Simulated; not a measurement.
# LiSiNH4S: results and run times by method

LiSiNH4S has 8 atoms, and is taken here as neutral and with spin multiplicity 1. A run at the CCSD(T)/def2-TZVPP level (190 basis functions) needed 63 s, on 2 threads of an Intel Xeon Platinum 8259CL (Cascade Lake).

Neighbour distances include: Si–S 2.23 Å, Si–N 1.66 Å, Li–S 2.44 Å, Li–Si 2.64 Å. Single points, computed with an electronic-structure code. Settings: def2-TZVPP (190 functions). Hardware for each run: 2 threads of an Intel Xeon Platinum 8259CL (Cascade Lake).
- PBE-D4: 4.1 s; energy −752.08794 hartree
- r²SCAN-D4: 8.5 s; energy −752.41042 hartree
- B3LYP-D4: 4.5 s; energy −752.55850 hartree
- PBE0-D4: 6.5 s; energy −752.15660 hartree, HOMO–LUMO gap 5.42 eV
- ωB97M-V: 12 s; energy −752.42251 hartree
- CCSD(T) (11 frozen orbitals): 63 s; energy −751.45445 hartree, correlation energy −0.63007 hartree

With matching settings and hardware, r²SCAN-D4 took about 2.1 times as long as PBE-D4, ωB97M-V about 3.0 times and CCSD(T) about 15 times.

The CCSD(T) run was launched with `dft run in.yaml --threads 2 --pin off --events-out ev --progress --plain --max-ram 4352MiB`.

Times are wall-clock times, each measured once on a host shared with other jobs, which makes it rough. The times of the program are those of a development build of December 2026. Unless noted, its times include a search for a lower state from other starts. Results belong to these settings; their convergence is not shown here.
